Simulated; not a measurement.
# Timings for Al2H2: PBE, CCSDT(Q) and more

Al2H2 has 4 atoms, and is taken here as neutral and with spin multiplicity 3, which need not be its ground state. A run at the CCSDT(Q)/cc-pVTZ level (96 basis functions) took 17 s, on one NVIDIA H100 GPU and 2 threads of an AMD EPYC 7R13 (Zen 3).

Neighbour distances: Al–Al 2.55 Å, Al–H 1.59 Å. The geometry need not be a minimum. Single points, computed with an electronic-structure code.

| Method | Basis | Energy (hartree) | Correlation energy (hartree) | Wall time | Hardware | Notes |
| --- | --- | --- | --- | --- | --- | --- |
| LDA | cc-pVTZ (96 functions) | −483.85471 | – | 15 s | 1 × NVIDIA H100 + 2 threads, AMD EPYC 7R13 (Zen 3) | unrestricted |
| PBE | cc-pVTZ (96 functions) | −485.71098 | – | 10 s | 1 × NVIDIA H100 + 2 threads, AMD EPYC 7R13 (Zen 3) | unrestricted |
| r²SCAN | cc-pVTZ (96 functions) | −485.93313 | – | 10 s | 1 × NVIDIA H100 + 2 threads, AMD EPYC 7R13 (Zen 3) | unrestricted |
| HF | cc-pVTZ (96 functions) | −484.95198 | – | 3.3 s | 1 thread, AMD EPYC 7R13 (Zen 3) | unrestricted |
| B3LYP | cc-pVTZ (96 functions) | −486.03282 | – | 7.5 s | 1 × NVIDIA H100 + 2 threads, AMD EPYC 7R13 (Zen 3) | unrestricted |
| PBE0 | cc-pVTZ (96 functions) | −485.75868 | – | 7.5 s | 1 × NVIDIA H100 + 2 threads, AMD EPYC 7R13 (Zen 3) | unrestricted |
| ωB97M-V | cc-pVTZ (96 functions) | −485.93978 | – | 9.0 s | 1 × NVIDIA H100 + 2 threads, AMD EPYC 7R13 (Zen 3) | unrestricted |
| B2PLYP | cc-pVTZ (96 functions) | −485.74830 | – | 9.5 s | 1 × NVIDIA H100 + 2 threads, AMD EPYC 7R13 (Zen 3) | 10 frozen orbitals; unrestricted |
| MP2 | def2-SVP (46 functions) | −484.86951 | −0.09610 | 1.8 s | 1 thread, Arm Neoverse N1 | 10 frozen orbitals; unrestricted; also forces |
| RPA@PBE | cc-pVTZ (96 functions) | −485.22309 | −0.29435 | 10 s | 1 × NVIDIA H100 + 2 threads, AMD EPYC 7R13 (Zen 3) | 10 frozen orbitals; unrestricted |
| MRCISD+Q(4,4) | 6-31G (30 functions) | −484.95697 | – | 0.93 s | 1 thread, Intel Xeon 6975P-C (Granite Rapids) | frozen core; restricted open-shell |
| CCSD(T) | cc-pVTZ (96 functions) | −485.10987 | −0.15787 | 15 s | 1 × NVIDIA H100 + 2 threads, AMD EPYC 7R13 (Zen 3) | 10 frozen orbitals; unrestricted |
| CCSD(T) | def2-QZVPP (200 functions) | −485.12238 | −0.16422 | 11 s | 1 × NVIDIA H100 + 2 threads, AMD EPYC 7R13 (Zen 3) | 10 frozen orbitals; unrestricted |
| CCSDT(Q) | cc-pVTZ (96 functions) | −485.11164 | −0.15965 | 17 s | 1 × NVIDIA H100 + 2 threads, AMD EPYC 7R13 (Zen 3) | 10 frozen orbitals; unrestricted |
| CCSDTQ | cc-pVDZ (46 functions) | −485.07275 | −0.13807 | 29 s | 1 × NVIDIA H100 + 2 threads, AMD EPYC 7R13 (Zen 3) | 10 frozen orbitals; unrestricted |
| full CI | 6-31G (30 functions) | −484.95737 | – | 94 s | 1 thread, Arm Neoverse N1 | 10 frozen orbitals; restricted open-shell |

No ratio to PBE/cc-pVTZ is drawn for the higher levels, because of different hardware or settings or searches for a lower state. CCSDT(Q)/cc-pVTZ lies 1.77 millihartree below CCSD(T)/cc-pVTZ. A busy host probably lengthened the run of CCSDTQ/cc-pVDZ.

The CCSDT(Q)/cc-pVTZ run was launched with `dft run in.yaml --threads 2 --pin off --events-out ev --progress --plain --max-ram 24576MiB --backend cuda --devices 0, --max-vram 18GiB`.

Times are wall-clock times, each measured once on a shared host, where other jobs can slow it. Other jobs may have used the GPU too. The program was a development build of December 2026, and later builds may differ in speed. Unless noted, its times include a search for a lower state from other starts. The results hold for the settings shown, and need not be converged.
